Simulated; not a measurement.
C4H7NSi2: results and run times by method

C4H7NSi2 (SMILES C#C[SiH2]N([SiH3])C#C) has 14 atoms, and is taken here as neutral and with spin multiplicity 1. A run at the CCSD(T)/def2-SVP level (141 basis functions) needed 28 s, on 2 threads of an Intel Xeon at 2.7 GHz.

Neighbour distances include: Si–N 1.78 to 1.79 Å, Si–C 1.84 Å, C–N 1.35 Å, C–C 1.23 Å. Single points, run with an electronic-structure code. Each run used 2 threads of an Intel Xeon at 2.7 GHz.

Method   Basis                       Energy (hartree)  Correlation energy (hartree)  Wall time  Notes
MP2      def2-TZVPP (337 functions)  −788.93119        −1.05280                      22 s       15 frozen orbitals
CCSD(T)  def2-SVP (141 functions)    −788.38887        −0.95633                      28 s       15 frozen orbitals

No cost ratio is given, since the runs differ in settings.

Another geometry was used too. Neighbour distances include: Si–N 1.75 Å, Si–C 1.85 Å, C–N 1.34 Å, C–C 1.20 Å. Single point, run with an electronic-structure code. Settings: def2-SVP (141 functions); no search from other starts. r²SCAN-D4 took 2.6 s on 2 threads of an Intel Xeon at 2.7 GHz. Result: energy −789.74135 hartree, HOMO–LUMO gap 4.51 eV.

The CCSD(T)/def2-SVP run was launched with:
    dft run input.yaml --threads 2 --pin off --max-ram 5220MiB --events-out events.jsonl --progress --plain --runs-dir runs

Each time is the wall time of a single run on a shared host, where other jobs can slow it. The times of the program are those of a development build of December 2026. Unless noted, its times include a search for a lower state from other starts. The results hold for the settings shown, and need not be converged.
